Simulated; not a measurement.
# C2H5FSn: results and run times by method

C2H5FSn has 9 atoms, and is taken here with a charge of −1 and with spin multiplicity 2. A run at the PBE0/def2-TZVPD level (215 basis functions) needed 6.6 s, on 2 threads of an Arm Neoverse V2. Every run below took under five minutes.

Neighbour distances: Sn–F 1.97 Å, Sn–C 2.20 Å, C–C 1.52 Å, C–H 1.10 to 1.11 Å. Single point, run with an electronic-structure code. Settings: def2-TZVPD (215 functions); unrestricted; no search from other starts; core potential. PBE0 took 6.6 s on 2 threads of an Arm Neoverse V2. Result: energy −393.31410 hartree.

Another geometry was used too. Neighbour distances: Sn–F 1.95 Å, Sn–C 2.19 Å, C–C 1.52 Å, C–H 1.09 to 1.10 Å. Single point, computed with an electronic-structure code. Settings: ANO-RCC-VTZP (228 functions); unrestricted. LDA took 71 s on 4 threads of an Arm Neoverse V1. Result: energy −6348.41274 hartree.

The PBE0/def2-TZVPD run was launched with `dft run input.yaml --threads 2 --pin off --max-ram 5220MiB --events-out events.jsonl --progress --plain --runs-dir runs`.

Times are wall-clock times, each measured once on a shared host, where other jobs can slow it. The program was a development build of December 2026, and later builds may differ in speed. Unless noted, its times include a search for a lower state from other starts. Results belong to these settings; their convergence is not shown here.
